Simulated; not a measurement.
# VAl15N16 at 3 levels of theory: results, times and hardware

The system is a supercell of composition VAl15N16 with a charge of +1 per cell. A run at the r²SCAN level (32 atoms, 1×1×1 shifted k mesh) finished in 15 s, on one NVIDIA H100 GPU and 2 threads of an AMD EPYC 7R13 (Zen 3). Every run below took under a minute.

Cell: 32 atoms, edges of 6.260, 6.260 and 10.036 Å, angles of 90°, 90° and 120°, 10.65 Å³ per atom. Single points with forces, computed with an electronic-structure code. Settings: a 1×1×1 shifted k mesh; spin-polarised; total moment held. Each one ran with one NVIDIA H100 GPU and 2 threads of an AMD EPYC 7R13 (Zen 3).

| Method | Basis | Gap (eV) | Largest force (eV/Å) | Net moment (μB) | Wall time |
| --- | --- | --- | --- | --- | --- |
| LDA | PAW (an earlier set), 420 eV | 0.13 | 0.294 | 1.00 | 29 s |
| PBE | PAW (an earlier set), 550 eV | 0.34 | 0.029 | 1.00 | 10 s |
| r²SCAN | PAW (an earlier set), 500 eV | 0.85 | 0.095 | 1.00 | 15 s |

No ratio to PBE is drawn for r²SCAN, since the runs differ in settings.

Times are wall-clock times, each measured once on a host shared with other jobs, which makes it rough. Other jobs may have used the GPU too. The times of the program are those of a development build of December 2026. With spin, its times can include a search for a lower state. Gaps lie between the cell's highest filled and lowest empty level on the k mesh. The 1×1×1 mesh is coarse, and a denser one would cost more. Some runs may not have reached the lowest state. The results hold for the settings shown, and need not be converged.
